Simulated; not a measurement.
# The cost of calculations on C3H8OZn

C3H8OZn (SMILES CC1[CH2][ZnH-][OH+]1) has 13 atoms, and is taken here as neutral and with spin multiplicity 1. A run at the r²SCAN-D4/def2-SVP level (127 basis functions) finished in 3.3 s, on 2 threads of an Arm Neoverse V1.

Neighbour distances include: Zn–O 2.19 Å, Zn–C 2.02 Å, C–O 1.44 Å, C–C 1.52 to 1.53 Å. Single points, run with an electronic-structure code. Each run used 2 threads of an Arm Neoverse V1.

| Method | Basis | Energy (hartree) | Wall time | Notes |
| --- | --- | --- | --- | --- |
| r²SCAN-D4 | def2-SVP (127 functions) | −1973.20170 | 3.3 s | no search from other starts |
| HF | STO-3G (46 functions) | −1947.87674 | 1.9 s |  |

No cost ratio is given, since the runs differ in settings.

The r²SCAN-D4/def2-SVP run was launched with `dft run input.yaml --threads 2 --pin off --max-ram 4350MiB --events-out events.jsonl --progress --plain --runs-dir runs`.

Each time is the wall time of a single run on a shared host, where other jobs can slow it. The program was a development build of December 2026, and later builds may differ in speed. Unless noted, its times include a search for a lower state from other starts. Results belong to these settings; their convergence is not shown here.
